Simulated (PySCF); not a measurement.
How long does PBE0 take for C5H12O2S?

C5H12O2S (SMILES CCCCS(=O)OC) has 20 atoms, and is taken here as neutral and with spin multiplicity 1. An NMR calculation at the PBE0/pcSseg-1 level (203 basis functions) finished in 29 s in PySCF, on 1 thread of an Intel Xeon 6985P-C.

Neighbour distances include: S–O 1.45 to 1.69 Å, C–S 1.85 Å, C–O 1.40 Å, C–C 1.52 to 1.53 Å. NMR calculation, run with PySCF 2.14.0 (with in-house routines). Settings: pcSseg-1 (203 functions); density fitting. PBE0 took 29 s on 1 thread of an Intel Xeon 6985P-C. Result: mean C shielding 148.6 ppm, mean H shielding 29.53 ppm, HOMO–LUMO gap 7.00 eV.

Another geometry was used too. Neighbour distances include: S–O 1.47 to 1.67 Å, C–S 1.83 Å, C–O 1.41 Å, C–C 1.52 to 1.53 Å. Single point, computed with PySCF 2.14.0 (with in-house routines). Settings: def2-SVP (176 functions); density fitting; continuum solvent, dichloromethane. r²SCAN took 13 s on 1 thread of an Intel Xeon 6985P-C. Result: energy −745.73517 hartree, HOMO–LUMO gap 5.39 eV, dipole 2.61 D.

Each time is the wall time of a single run on a host shared with other jobs, which makes it rough. Results belong to these settings; their convergence is not shown here.
